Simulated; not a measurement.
# How long does r²SCAN take for K2PdF4?

The system is a crystal of composition K2PdF4. A relaxation of cell and atoms at the r²SCAN+rVV10 level (7 atoms, 4×6×4 k mesh) finished in 2.7 min, on 4 threads of an Arm Neoverse V2. Every run below took under five minutes.

Starting cell: 7 atoms, space group Amm2, edges of 6.222, 3.704 and 6.225 Å, angles of 90°, 104.8° and 90°, 19.82 Å³ per atom. Relaxation of cell and atoms, run with an electronic-structure code. Settings: plane waves to 500 eV with PAW; a 4×6×4 k mesh; no spin polarisation. r²SCAN+rVV10 took 2.7 min on 4 threads of an Arm Neoverse V2. Result: relaxed volume 19.58 Å³/atom, no gap.

Starting cell: 7 atoms, space group Pm, edges of 5.723, 3.398 and 6.136 Å, angles of 90°, 90.3° and 90°, 17.05 Å³ per atom. Relaxation of cell and atoms, computed with an electronic-structure code. Further output: fields on a grid. Settings: plane waves to 420 eV with PAW; a 4×6×4 k mesh; no spin polarisation. PBEsol took 4.5 min on 4 threads of an Arm Neoverse V2. Result: relaxed volume 19.82 Å³/atom, gap 0.02 eV.

The r²SCAN+rVV10 run was launched with `dft run input.yaml --threads 4 --pin off --max-ram 4608MiB --backend cpu --events-out ev --progress --plain --runs-dir out`.

Each time is the wall time of a single run on a host shared with other jobs, which makes it rough. The program was a development build of December 2026, and later builds may differ in speed. Gaps are read on the k mesh, which can miss the band edges. Results belong to these settings; their convergence is not shown here.
